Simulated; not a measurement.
CH7AlBNOSi at 2 levels of theory: results, times and hardware

CH7AlBNOSi has 13 atoms, and is taken here as neutral and with spin multiplicity 3, which need not be its ground state. A run at the CAM-B3LYP/def2-TZVPD level (300 basis functions) needed 30 s, on 4 threads of an Arm Neoverse V2.

Neighbour distances include: Al–Si 2.45 Å, Si–O 1.66 Å, Al–N 1.94 Å, Al–C 2.12 Å. Single points, run with an electronic-structure code. Settings: unrestricted. Each run used 4 threads of an Arm Neoverse V2.

Method     Basis                       Energy (hartree)  Dipole (D)  Wall time  Notes
CAM-B3LYP  def2-TZVPD (300 functions)  −728.96926        2.62        30 s       also forces
ωB97M-V    STO-3G (45 functions)       −720.07083        –           39 s

No cost ratio is given, since the runs differ in settings.

The CAM-B3LYP/def2-TZVPD run was launched with:
    dft run in.yaml --threads 4 --pin off --events-out ev --progress --plain --max-ram 10444MiB

Times are wall-clock times, each measured once on a host shared with other jobs, which makes it rough. The program was a development build of December 2026, and later builds may differ in speed. Unless noted, its times include a search for a lower state from other starts. Results belong to these settings; their convergence is not shown here.
